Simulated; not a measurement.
# Timings for MgTiAs2: PBE and r²SCAN

The system is a crystal of composition MgTiAs2. A run at the r²SCAN level (4 atoms, 12×12×8 k mesh) finished in 2.2 min, on 1 thread of an Arm Neoverse V2. Every run below took under five minutes.

Cell: 4 atoms, space group P-3m1, edges of 3.705, 3.705 and 6.465 Å, angles of 90°, 90° and 120°, 19.21 Å³ per atom. Single points with forces and stress, computed with an electronic-structure code. Settings: no spin polarisation. Hardware for each run: 1 thread of an Arm Neoverse V2.

| Method | Basis | k mesh | Gap (eV) | Pressure (GPa) | Largest force (eV/Å) | Wall time | Notes |
| --- | --- | --- | --- | --- | --- | --- | --- |
| PBE | PAW, 420 eV | 6×6×4 | none | 0.0 | 0.070 | 3.8 s |  |
| r²SCAN | PAW, 500 eV | 12×12×8 | none | −1.1 | 0.039 | 2.2 min | also bands on a path, DOS, Bader charges, populations and fields on a grid |

No ratio is drawn from the two times, since the runs differ in settings.

The r²SCAN run was launched with `dft run input.yaml --threads 1 --pin off --max-ram 3072MiB --backend cpu --events-out ev --progress --plain --runs-dir out`.

Each time is the wall time of a single run on a shared host, where other jobs can slow it. The times of the program are those of a development build of December 2026. Results belong to these settings; their convergence is not shown here.
